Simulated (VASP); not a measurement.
# Timings for SrZn2Te3: PBE and r²SCAN

The system is a crystal of composition SrZn2Te3. A run at the r²SCAN level (6 atoms, 8×8×8 k mesh) needed 82 min in VASP, with 1 MPI rank on an AMD EPYC (Zen 5).

Cell: 6 atoms, space group I4/mmm, edges of 9.277 Å, angles of 152.1°, 152.1° and 39.9°, 29.12 Å³ per atom. Single points with forces and stress, computed with VASP 6.6.1. Settings: an 8×8×8 k mesh.

| Method | Basis | Gap (eV) | Pressure (GPa) | Largest force (eV/Å) | Wall time | Hardware | Notes |
| --- | --- | --- | --- | --- | --- | --- | --- |
| PBE+SOC | PAW (Sr_sv, Te, Zn), 500 eV | – | 1.0 | 0.142 | 2.1 h | 1 MPI rank, Intel Xeon | noncollinear spin; also populations |
| r²SCAN | PAW (Sr_sv, Te, Zn), 550 eV | 0.06 | 0.1 | 0.011 | 82 min | 1 MPI rank, AMD EPYC (Zen 5) | no spin polarisation |

No ratio is drawn from the two times, since the runs differ in hardware and settings. The time of r²SCAN includes a first step with PBE, which took 18 min.

Each step of the r²SCAN run was launched with `mpirun -np 1 vasp_std > vasp.out`.

Each time is the wall time of a single run on a shared host, where other jobs can slow it. Gaps are read on the k mesh, which can miss the band edges. Results belong to these settings; their convergence is not shown here.
